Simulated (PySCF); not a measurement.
# How long does MP2 take for CF3NOSi?

CF3NOSi (SMILES O=C=N[Si](F)(F)F) has 7 atoms, and is taken here as neutral and with spin multiplicity 1. A run at the MP2/6-311+G** level (162 basis functions) needed 3.5 min in PySCF, on 1 thread of an Intel Xeon at 2.5 GHz (Skylake/Cascade Lake). Every run below took under five minutes.

Neighbour distances: Si–F 1.57 Å, Si–N 1.66 Å, C–O 1.16 Å, C–N 1.19 Å. Single points with forces, run with PySCF 2.14.0. Each one ran with 1 thread of an Intel Xeon at 2.5 GHz (Skylake/Cascade Lake).

| Method | Basis | Energy (hartree) | Correlation energy (hartree) | HOMO–LUMO gap (eV) | Dipole (D) | Wall time | Notes |
| --- | --- | --- | --- | --- | --- | --- | --- |
| BLYP | 3-21G (67 functions) | −753.14451 | – | 7.51 | 0.47 | 38 s |  |
| HF | def2-SVP (102 functions) | −754.21828 | – | 17.94 | 0.29 | 19 s |  |
| B3LYP | 6-31G* (102 functions) | −757.32394 | – | 9.46 | 0.17 | 91 s |  |
| PBE0 | def2-SVP (102 functions) | −756.29755 | – | 10.05 | 0.26 | 79 s |  |
| MP2 | 6-311+G** (162 functions) | −756.01481 | −1.18601 | – | – | 3.5 min | 11 frozen orbitals |

At the same numerical settings on the same kind of machine, PBE0/def2-SVP took about 4.1 times as long as HF/def2-SVP. No ratio to HF/def2-SVP is drawn for B3LYP/6-31G* or MP2/6-311+G**, since the runs differ in settings.

The MP2/6-311+G** run was launched with `OMP_NUM_THREADS=1 python job.py`.

Times are wall-clock times, each measured once on a host shared with other jobs, which makes it rough. The results hold for the settings shown, and need not be converged.
